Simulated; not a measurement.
# Timings for AlBH2OCl2: PBE and B3LYP

AlBH2OCl2 has 7 atoms, and is taken here as neutral and with spin multiplicity 1. A geometry optimisation at the B3LYP/def2-mTZVP level (115 basis functions) took 2.3 min, on 2 threads of an Intel Xeon Platinum 8259CL (Cascade Lake). Every run below took under five minutes.

Neighbour distances at the start include: Al–Cl 2.22 to 2.27 Å, Al–O 1.81 Å, Al–B 2.55 Å, B–O 1.40 Å. Geometry optimisations, run with an electronic-structure code.

| Method | Basis | Energy (hartree) | Dipole (D) | Wall time | Hardware |
| --- | --- | --- | --- | --- | --- |
| PBE-D4 | def2-SVP (92 functions) | −1263.25062 | 0.27 | 39 s | 2 threads, Arm Neoverse V1 |
| B3LYP | def2-mTZVP (115 functions) | −1264.44782 | 0.46 | 2.3 min | 2 threads, Intel Xeon Platinum 8259CL (Cascade Lake) |

No cost ratio is given, since the runs differ in hardware and settings.

The B3LYP/def2-mTZVP run was launched with `dft run input.yaml --threads 2 --pin off --max-ram 3072MiB --backend cpu --events-out ev --progress --plain --runs-dir out`.

Each time is the wall time of a single run on a host shared with other jobs, which makes it rough. The program was a development build of December 2026, and later builds may differ in speed. Unless noted, its times include a search for a lower state from other starts. Results belong to these settings; their convergence is not shown here.
